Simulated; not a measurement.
# C3HClFNSe: results and run times by method

C3HClFNSe (SMILES Fc1cn[se]c1Cl) has 8 atoms, and is taken here as neutral and with spin multiplicity 1. A run at the CCSD(T)/def2-SVP level (125 basis functions) needed 33 s, on 2 threads of an Intel Xeon at 2.7 GHz. Every run below took under a minute.

Neighbour distances include: N–Se 1.84 Å, C–Se 1.88 Å, C–Cl 1.71 Å, C–F 1.34 Å. Single points, computed with an electronic-structure code. Each one ran with 2 threads of an Intel Xeon at 2.7 GHz.

| Method | Basis | Energy (hartree) | Correlation energy (hartree) | Wall time | Notes |
| --- | --- | --- | --- | --- | --- |
| MP2 | def2-TZVPP (259 functions) | −3128.84583 | −1.37640 | 14 s | 19 frozen orbitals |
| CCSD(T) | def2-SVP (125 functions) | −3127.85172 | −1.16499 | 33 s | 19 frozen orbitals |

No ratio is drawn from the two times, since the runs differ in settings.

Another geometry was used too. Neighbour distances include: N–Se 1.78 Å, C–Se 1.86 Å, C–Cl 1.70 Å, C–F 1.34 Å. Single point, run with an electronic-structure code. Settings: def2-SVP (125 functions); no search from other starts. r²SCAN-D4 took 3.3 s on 2 threads of an Intel Xeon at 2.7 GHz. Result: energy −3130.41584 hartree.

The CCSD(T)/def2-SVP run was launched with `dft run input.yaml --threads 2 --pin off --max-ram 4350MiB --events-out events.jsonl --progress --plain --runs-dir runs`.

Each time is the wall time of a single run on a shared host, where other jobs can slow it. The times of the program are those of a development build of December 2026. Unless noted, its times include a search for a lower state from other starts. Results belong to these settings; their convergence is not shown here.
